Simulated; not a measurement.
The cost of calculations on SiPH6F

SiPH6F has 9 atoms, and is taken here as neutral and with spin multiplicity 1. A geometry optimisation at the B3LYP/def2-SVP level (80 basis functions) finished in 54 s, on 1 thread of an Arm Neoverse V1. Every run below took under a minute.

Neighbour distances at the start include: Si–P 2.21 Å, Si–F 1.64 Å, P–H 1.43 to 1.44 Å, Si–H 1.49 Å. No bond of normal length joins SiPH4F and H2, which come within 2.03 Å. Geometry optimisation, computed with an electronic-structure code. Settings: def2-SVP (80 functions). B3LYP took 54 s on 1 thread of an Arm Neoverse V1. Result: energy −734.07939 hartree, dipole 2.03 D.

Neighbour distances at the start include: Si–P 2.21 Å, Si–F 1.65 Å, P–H 1.44 to 1.45 Å, Si–H 1.50 to 1.51 Å. No bond of normal length joins SiPH4F and H2, which come within 2.03 Å. Geometry optimisation, run with an electronic-structure code. Settings: def2-SVP (80 functions). PBE-D4 took 19 s on 1 thread of an Arm Neoverse V1. Result: energy −733.61708 hartree, dipole 1.87 D.

The B3LYP run was launched with:
    dft run input.yaml --threads 1 --pin off --max-ram 2048MiB --backend cpu --events-out ev --progress --plain --runs-dir out

Each time is the wall time of a single run on a shared host, where other jobs can slow it. The program was a development build of December 2026, and later builds may differ in speed. Unless noted, its times include a search for a lower state from other starts. Results belong to these settings; their convergence is not shown here.
